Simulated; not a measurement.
C4H6F2O2S at 2 levels of theory: results, times and hardware

C4H6F2O2S (SMILES O=S1(=O)CC(C(F)F)C1) has 15 atoms, and is taken here as neutral and with spin multiplicity 1. A run at the r²SCAN-D4/def2-SVP level (160 basis functions) needed 2.5 s, on 4 threads of an Arm Neoverse V1. Every run below took under ten seconds.

Neighbour distances include: S–O 1.43 Å, C–S 1.83 to 1.84 Å, C–F 1.35 Å, C–C 1.53 Å. Single points, run with an electronic-structure code. Hardware for each run: 4 threads of an Arm Neoverse V1.

Method     Basis                     Energy (hartree)  Wall time  Notes
r²SCAN-D4  def2-SVP (160 functions)  −903.49729        2.5 s      no search from other starts
HF         STO-3G (55 functions)     −889.65948        0.28 s

No cost ratio is given, since the runs differ in settings.

The r²SCAN-D4/def2-SVP run was launched with:
    dft run input.yaml --threads 4 --pin off --max-ram 7830MiB --events-out events.jsonl --progress --plain --runs-dir runs

Times are wall-clock times, each measured once on a host shared with other jobs, which makes it rough. The times of the program are those of a development build of December 2026. Unless noted, its times include a search for a lower state from other starts. Results belong to these settings; their convergence is not shown here.
